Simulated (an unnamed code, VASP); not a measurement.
The cost of calculations on Hg2TeSe

The system is a crystal of composition Hg2TeSe. A run at the HSE06 level (4 atoms, 4×4×4 k mesh) took 88 s in the unnamed code, on 4 threads of an Arm Neoverse N1.

Cell: 4 atoms, space group R3m, edges of 7.811 Å, angles of 33.6°, 32.52 Å³ per atom. Single points with forces and stress, run with the unnamed code. Settings: a 4×4×4 k mesh; no spin polarisation. Each run used 4 threads of an Arm Neoverse N1.

Method  Basis        Gap (eV)  Pressure (GPa)  Largest force (eV/Å)  Wall time  Notes
r²SCAN  PAW, 500 eV  none      0.1             0.042                 7.3 s
HSE06   PAW, 420 eV  none      0.0             0.032                 88 s       also fields on a grid

No cost ratio is given, since the runs differ in settings.

Another cell: 4 atoms, space group R3m, edges of 7.819 Å, angles of 33.6°, 32.62 Å³ per atom. Single point with forces, stress and fields on a grid, computed with VASP 6.6.1. Settings: plane waves to 520 eV with PAW (Hg, Se, Te); a 6×6×6 k mesh; no spin polarisation; LDA. Result: no gap, pressure −2.6 GPa, largest force 0.025 eV/Å.

A busy host probably lengthened the run of LDA.

The HSE06 run was launched with:
    dft run input.yaml --threads 4 --pin off --max-ram 3686MiB --backend cpu --events-out ev --progress --plain --runs-dir out

Times are wall-clock times, each measured once on a shared host, where other jobs can slow it. The unnamed code was a development build of December 2026, and later builds may differ in speed. The results hold for the settings shown, and need not be converged.
